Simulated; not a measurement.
# How long does PBE0 take for Ge4F8?

Ge4F8 has 12 atoms, and is taken here as neutral and with spin multiplicity 1. A run at the PBE0-D4/def2-SVP level (240 basis functions) needed 8.5 s, on 4 threads of an Arm Neoverse V2. Every run below took under ten seconds.

Neighbour distances: Ge–Ge 2.50 to 2.63 Å, Ge–F 1.74 to 1.80 Å. Single points, run with an electronic-structure code. Settings: def2-SVP (240 functions); no search from other starts. Each one ran with 4 threads of an Arm Neoverse V2.

| Method | Energy (hartree) | HOMO–LUMO gap (eV) | Wall time | Notes |
| --- | --- | --- | --- | --- |
| PBE-D4 | −9103.41690 | 1.15 | 3.9 s | started from an earlier run |
| PBE0-D4 | −9103.57989 | 2.59 | 8.5 s |  |

No cost ratio is given, since the runs differ in settings.

The PBE0-D4 run was launched with `dft run in.yaml --threads 4 --pin off --events-out ev --progress --plain --max-ram 6963MiB`.

Times are wall-clock times, each measured once on a host shared with other jobs, which makes it rough. The program was a development build of December 2026, and later builds may differ in speed. Results belong to these settings; their convergence is not shown here.
